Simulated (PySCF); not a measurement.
# The cost of calculations on C6H8AsN

C6H8AsN (SMILES N#CCC1=CC[AsH]C1) has 16 atoms, and is taken here as neutral and with spin multiplicity 1. An NMR calculation at the PBE0/pcSseg-1 level (200 basis functions) finished in 70 s in PySCF, on 1 thread of an Arm Neoverse N1. Every run below took under five minutes.

Neighbour distances include: C–As 1.99 Å, C–N 1.14 Å, C–C 1.32 to 1.51 Å, As–H 1.52 Å. NMR calculation with field gradients, run with PySCF 2.14.0 (with in-house routines). Settings: pcSseg-1 (200 functions); density fitting. PBE0 took 70 s on 1 thread of an Arm Neoverse N1. Result: mean C shielding 104.2 ppm, mean H shielding 28.31 ppm, HOMO–LUMO gap 7.00 eV.

Neighbour distances include: C–As 1.99 Å, C–N 1.14 Å, C–C 1.32 to 1.51 Å, As–H 1.52 Å. NMR calculation, computed with PySCF 2.14.0 (with in-house routines). Settings: pcSseg-1 (200 functions); density fitting. CAM-B3LYP took 78 s on 1 thread of an Arm Neoverse N1. Result: mean C shielding 101.4 ppm, mean H shielding 28.49 ppm, HOMO–LUMO gap 9.42 eV.

Each time is the wall time of a single run on a shared host, where other jobs can slow it. The results hold for the settings shown, and need not be converged.
